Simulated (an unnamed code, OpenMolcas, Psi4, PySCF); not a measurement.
# Timings for C2HF3: PBE, CCSD(T) and more

C2HF3 (SMILES FC=C(F)F) has 6 atoms, and is taken here as neutral and with spin multiplicity 1. A run at the CCSD(T)/def2-SVPD level (117 basis functions) needed 89 s in the unnamed code, on 1 thread of an Arm Neoverse V1.

Neighbour distances: C–F 1.31 to 1.33 Å, C–C 1.32 Å, C–H 1.08 Å. The geometry need not be a minimum. Single points, computed with the unnamed code. Each run used 1 thread of an Arm Neoverse V1.

| Method | Basis | Energy (hartree) | Correlation energy (hartree) | HOMO–LUMO gap (eV) | Wall time | Notes |
| --- | --- | --- | --- | --- | --- | --- |
| PBE | def2-SVPD (117 functions) | −375.66102 | – | 5.66 | 7.5 s |  |
| r²SCAN | def2-SVPD (117 functions) | −375.85325 | – | 6.19 | 14 s |  |
| HF | def2-SVPD (117 functions) | −374.29879 | – | 13.35 | 5.1 s |  |
| B3LYP | def2-SVPD (117 functions) | −376.02770 | – | 7.58 | 9.3 s |  |
| CAM-B3LYP | def2-SVPD (117 functions) | −375.92206 | – | 10.30 | 9.9 s |  |
| PBE0 | def2-SVPD (117 functions) | −375.65496 | – | 8.10 | 9.3 s |  |
| B2PLYP | STO-3G (26 functions) | −370.53631 | – | – | 1.1 s | 5 frozen orbitals |
| MP2 | def2-SVPD (117 functions) | −375.13826 | −0.83947 | – | 6.3 s | 5 frozen orbitals |
| RPA@PBE | ANO-RCC-VTZP (164 functions) | −376.57698 | −1.59683 | – | 14 s | 5 frozen orbitals |
| SC-NEVPT2(2,2) | STO-3G (26 functions) | −369.61061 | – | – | 0.32 s |  |
| CCSD(T) | def2-SVPD (117 functions) | −375.18194 | −0.88315 | – | 89 s | 5 frozen orbitals |

With matching settings and hardware, PBE0/def2-SVPD took about 1.2 times as long as PBE/def2-SVPD. No ratio to PBE/def2-SVPD is drawn for some of the others, since the runs differ in settings. MP2/def2-SVPD gives 95 % of the correlation energy of CCSD(T)/def2-SVPD.

The geometry is the same as above. Single points, run with PySCF 2.14.0.

| Method | Basis | Energy (hartree) | Correlation energy (hartree) | HOMO–LUMO gap (eV) | Dipole (D) | Hardware | Notes |
| --- | --- | --- | --- | --- | --- | --- | --- |
| PBE | def2-SVPD (117 functions) | −375.66102 | – | 5.66 | 1.16 | 1 thread, Arm Neoverse V2 |  |
| r²SCAN | def2-SVPD (117 functions) | −375.85325 | – | 6.18 | 1.20 | 1 thread, Arm Neoverse V2 |  |
| PBE0 | def2-SVPD (117 functions) | −375.65496 | – | 8.10 | 1.28 | 1 thread, Arm Neoverse V2 |  |
| B2PLYP | def2-SVPD (117 functions) | −375.73482 | – | – | – | 1 thread, Intel Xeon Platinum 8488C (Sapphire Rapids) | 5 frozen orbitals |
| MP2 | pcJ-1 (145 functions) | −375.64541 | −1.08668 | – | – | 1 thread, Arm Neoverse V1 | density fitting |
| G₀W₀@SVWN5 | def2-SVP (75 functions) | – | – | 13.28 | – | 1 thread, Arm Neoverse V2 |  |
| CCSD(T) | def2-SVPD (117 functions) | −375.18194 | −0.88315 | – | – | 1 thread, Arm Neoverse V2 | 5 frozen orbitals |

The GW gap is that between quasiparticle levels.

The geometry is the same as above. Single points, computed with Psi4 1.11. Settings: def2-SVPD (117 functions).

| Method | Energy (hartree) | Correlation energy (hartree) | HOMO–LUMO gap (eV) | Dipole (D) | Hardware | Notes |
| --- | --- | --- | --- | --- | --- | --- |
| PBE | −375.66102 | – | 5.66 | 1.16 | 1 thread, Intel Xeon Platinum 8259CL (Cascade Lake) | also forces |
| r²SCAN | −375.85325 | – | 6.18 | 1.20 | 1 thread, Intel Xeon Platinum 8488C (Sapphire Rapids) | also forces |
| HF | −374.29879 | – | 13.35 | 1.50 | 1 thread, AMD EPYC 9R45 (Zen 5) |  |
| HSE06 | −375.68792 | – | 7.31 | 1.28 | 1 thread, Intel Xeon Platinum 8259CL (Cascade Lake) | also forces |
| DSD-PBEP86 | −375.39154 | – | – | – | 1 thread, Intel Xeon Platinum 8488C (Sapphire Rapids) | 5 frozen orbitals; density fitting for correlation |
| MP2 | −375.13826 | −0.83947 | – | – | 1 thread, AMD EPYC 9R45 (Zen 5) | 5 frozen orbitals |
| MP3 | −375.14583 | −0.84704 | – | – | 1 thread, Intel Xeon Platinum 8488C (Sapphire Rapids) | 5 frozen orbitals |
| CCSD | −375.15728 | −0.85849 | – | – | 1 thread, AMD EPYC 9R45 (Zen 5) | 5 frozen orbitals |

MP2 gives 98 % of the correlation energy of CCSD.

The geometry is the same as above. Single points, computed with OpenMolcas 26.06. Settings: def2-SVPD (117 functions). Each run used 1 thread of an Arm Neoverse N1.

| Method | Energy (hartree) | Correlation energy (hartree) | HOMO–LUMO gap (eV) | Dipole (D) | Notes |
| --- | --- | --- | --- | --- | --- |
| PBE | −375.66102 | – | 5.66 | 1.16 | also forces |
| r²SCAN | −375.85325 | – | 6.18 | 1.20 | also forces |
| HF | −374.29879 | – | 13.35 | 1.50 | also forces |
| PBE0 | −375.65496 | – | 8.10 | 1.28 | also forces |
| B2PLYP | −375.73482 | – | – | – | 5 frozen orbitals |
| MP2 | −375.13826 | −0.83947 | – | – | 5 frozen orbitals |

The CCSD(T)/def2-SVPD (unnamed code) run was launched with `dft run input.yaml --threads 1 --pin off --max-ram 3480MiB --events-out events.jsonl --progress --plain --runs-dir runs`.

Times are wall-clock times, each measured once on a host shared with other jobs, which makes it rough. The times of the unnamed code are those of a development build of December 2026. Unless noted, its times include a search for a lower state from other starts. The results hold for the settings shown, and need not be converged.
